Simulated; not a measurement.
# SiN2H3 at 3 levels of theory: results, times and hardware

SiN2H3 (SMILES [NH3+]N=[Si]) has 6 atoms, and is taken here with a charge of +1 and with spin multiplicity 1. A run at the CCSD(T)/def2-TZVPP level (146 basis functions) took 33 s, on 1 thread of an Intel Xeon at 2.5 GHz (Skylake/Cascade Lake).

Neighbour distances: Si–N 1.60 Å, N–N 1.42 Å, N–H 1.04 Å. Single points, run with an electronic-structure code. Hardware for each run: 1 thread of an Intel Xeon at 2.5 GHz (Skylake/Cascade Lake).

| Method | Basis | Energy (hartree) | HOMO–LUMO gap (eV) | Wall time | Notes |
| --- | --- | --- | --- | --- | --- |
| r²SCAN-D4 | def2-SVP (61 functions) | −400.21465 | 5.57 | 3.3 s | no search from other starts |
| HF | STO-3G (22 functions) | −394.58393 | – | 1.1 s |  |

No cost ratio is given, since the runs differ in settings. A busy host probably lengthened the run of r²SCAN-D4/def2-SVP.

Another geometry was used too. Neighbour distances: Si–N 1.59 Å, N–N 1.37 Å, N–H 1.04 Å. Single point, computed with an electronic-structure code. Settings: def2-TZVPP (146 functions). CCSD(T) (7 frozen orbitals) took 33 s on 1 thread of an Intel Xeon at 2.5 GHz (Skylake/Cascade Lake). Result: energy −399.88273 hartree, correlation energy −0.54781 hartree.

The CCSD(T)/def2-TZVPP run was launched with `dft run input.yaml --threads 1 --pin off --max-ram 2610MiB --events-out events.jsonl --progress --plain --runs-dir runs`.

Times are wall-clock times, each measured once on a shared host, where other jobs can slow it. The program was a development build of December 2026, and later builds may differ in speed. Unless noted, its times include a search for a lower state from other starts. The results hold for the settings shown, and need not be converged.
